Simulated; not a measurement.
# Timings for SnHCl3: PBE0 and B2GP-PLYP

SnHCl3 has 5 atoms, and is taken here with a charge of +1 and with spin multiplicity 2. A run at the B2GP-PLYP/def2-TZVP level (167 basis functions) finished in 16 s, on 4 threads of an Arm Neoverse V2. Every run below took under a minute.

Neighbour distances: Sn–Cl 2.33 Å, Sn–H 1.70 Å. Single point, run with an electronic-structure code. Settings: def2-TZVPD (203 functions); unrestricted; core potential. PBE0 took 47 s on 2 threads of an Intel Xeon 6975P-C (Granite Rapids). Result: energy −1594.81203 hartree.

Another geometry was used too. Neighbour distances: Sn–Cl 2.27 to 2.31 Å, Sn–H 1.71 Å. The geometry need not be a minimum. Single point, computed with an electronic-structure code. Settings: def2-TZVP (167 functions); unrestricted; no search from other starts; core potential. B2GP-PLYP (19 frozen orbitals) took 16 s on 4 threads of an Arm Neoverse V2. Result: energy −1594.44612 hartree.

The B2GP-PLYP/def2-TZVP run was launched with `dft run in.yaml --threads 4 --pin off --events-out ev --progress --plain --max-ram 10444MiB`.

Times are wall-clock times, each measured once on a host shared with other jobs, which makes it rough. The program was a development build of December 2026, and later builds may differ in speed. Unless noted, its times include a search for a lower state from other starts. Results belong to these settings; their convergence is not shown here.
